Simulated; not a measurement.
# What r²SCAN and CCSD(T) cost for GeSiH5OBr

GeSiH5OBr (SMILES [OH][GeH2][SiH2]Br) has 9 atoms, and is taken here as neutral and with spin multiplicity 1. A run at the CCSD(T)/def2-SVP level (121 basis functions) finished in 51 s, on 2 threads of an Intel Xeon at 2.5 GHz (Skylake/Cascade Lake).

Neighbour distances include: Si–Br 2.25 Å, Ge–Si 2.39 Å, Ge–O 1.79 Å, Ge–H 1.53 to 1.54 Å. Single points, run with an electronic-structure code. Each run used 2 threads of an Intel Xeon at 2.5 GHz (Skylake/Cascade Lake).

| Method | Basis | Energy (hartree) | Correlation energy (hartree) | Wall time | Notes |
| --- | --- | --- | --- | --- | --- |
| MP2 | def2-TZVPP (239 functions) | −5015.50644 | −0.90061 | 28 s | 24 frozen orbitals |
| CCSD(T) | def2-SVP (121 functions) | −5014.61800 | −0.79770 | 51 s | 24 frozen orbitals |

No cost ratio is given, since the runs differ in settings.

Another geometry was used too. Neighbour distances include: Si–Br 2.22 Å, Ge–Si 2.33 Å, Ge–O 1.76 Å, Ge–H 1.52 Å. Single point, run with an electronic-structure code. Settings: def2-SVP (121 functions); no search from other starts. r²SCAN-D4 took 8.5 s on 2 threads of an Intel Xeon at 2.5 GHz (Skylake/Cascade Lake). Result: energy −5018.13393 hartree, HOMO–LUMO gap 5.63 eV.

The CCSD(T)/def2-SVP run was launched with `dft run input.yaml --threads 2 --pin off --max-ram 5220MiB --events-out events.jsonl --progress --plain --runs-dir runs`.

Times are wall-clock times, each measured once on a shared host, where other jobs can slow it. The program was a development build of December 2026, and later builds may differ in speed. Unless noted, its times include a search for a lower state from other starts. Results belong to these settings; their convergence is not shown here.
